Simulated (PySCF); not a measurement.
# Timings for ZrH2OF4: PBE, CCSD(T) and more

ZrH2OF4 has 8 atoms, and is taken here as neutral and with spin multiplicity 1. A run at the CCSD(T)/def2-SVP level (111 basis functions) finished in 4.3 min in PySCF, on 2 threads of an Arm Neoverse V2.

Neighbour distances: Zr–F 1.90 to 1.92 Å, Zr–O 2.39 Å, O–H 0.96 Å. Single points, computed with PySCF 2.14.0. Settings: density fitting; core potential. Hardware for each run: 2 threads of an Arm Neoverse V2.

| Method | Basis | Energy (hartree) | Correlation energy (hartree) | HOMO–LUMO gap (eV) | Dipole (D) | Wall time | Notes |
| --- | --- | --- | --- | --- | --- | --- | --- |
| PBE-D4 | def2-TZVPP (239 functions) | −523.01904 | – | 7.41 | 4.58 | 22 s |  |
| SVWN5 | def2-TZVPP (239 functions) | −520.28890 | – | 7.34 | 4.66 | 16 s |  |
| r²SCAN-D4 | def2-TZVPP (239 functions) | −523.28697 | – | 8.08 | 4.67 | 45 s |  |
| B3LYP-D4 | def2-TZVPP (239 functions) | −523.48290 | – | 9.57 | 4.72 | 18 s |  |
| PBE0-D4 | def2-TZVPP (239 functions) | −522.98089 | – | 10.23 | 4.73 | 18 s |  |
| ωB97M-V | def2-TZVPP (239 functions) | −523.25424 | – | 13.83 | 4.76 | 85 s |  |
| PBE-QIDH | def2-TZVPP (239 functions) | −522.86770 | – | – | – | 22 s | 5 frozen orbitals |
| MP2 | def2-TZVPP (239 functions) | −522.52390 | −1.61346 | – | – | 8.4 s | 5 frozen orbitals |
| CCSD(T) | def2-SVP (111 functions) | −521.52710 | −1.23034 | – | – | 4.3 min | 5 frozen orbitals |

With matching settings and hardware, r²SCAN-D4/def2-TZVPP took about 2.1 times as long as PBE-D4/def2-TZVPP, and ωB97M-V/def2-TZVPP about 3.9 times. No ratio to PBE-D4/def2-TZVPP is drawn for PBE-QIDH/def2-TZVPP, MP2/def2-TZVPP or CCSD(T)/def2-SVP, because of different settings or possibly different loads on the hosts.

The CCSD(T)/def2-SVP run was launched with `python input.py`.

Each time is the wall time of a single run on a shared host, where other jobs can slow it. The results hold for the settings shown, and need not be converged.
